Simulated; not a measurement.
# C6H18InN at 8 levels of theory: results, times and hardware

C6H18InN has 26 atoms, and is taken here as neutral and with spin multiplicity 1. A run at the CCSD(T)/def2-TZVPP level finished in 56 s, on one NVIDIA H100 GPU and 4 threads of an AMD EPYC 7R13 (Zen 3). Every run below took under a minute.

Neighbour distances: In–N 2.45 Å, In–C 2.19 Å, C–N 1.46 Å, C–H 1.10 to 1.11 Å. Single points, computed with an electronic-structure code. Settings: def2-TZVPP; core potential. Hardware for each run: one NVIDIA H100 GPU and 4 threads of an AMD EPYC 7R13 (Zen 3).

| Method | Energy (hartree) | Dipole (D) | Wall time | Notes |
| --- | --- | --- | --- | --- |
| PBE-D4 | −484.06143 | 3.56 | 2.6 s | also forces |
| r²SCAN-D4 | −484.35348 | 3.60 | 2.6 s | also forces |
| B3LYP-D4 | −484.58318 | 3.65 | 2.6 s | also forces |
| PBE0-D4 | −484.11231 | 3.63 | 2.4 s | also forces |
| ωB97M-V | −484.23216 | 3.63 | 4.2 s | also forces |
| B2PLYP | −483.96351 | – | 3.3 s |  |
| MP2 | −483.04725 | – | 2.2 s |  |
| CCSD(T) | −483.18883 | – | 56 s |  |

No ratio to PBE-D4 is drawn for the higher levels, because of different settings or a GPU on a shared host.

Times are wall-clock times, each measured once on a shared host, where other jobs can slow it. Other jobs may have used the GPU too. The times of the program are those of a development build of December 2026. Unless noted, its times include a search for a lower state from other starts. The results hold for the settings shown, and need not be converged.
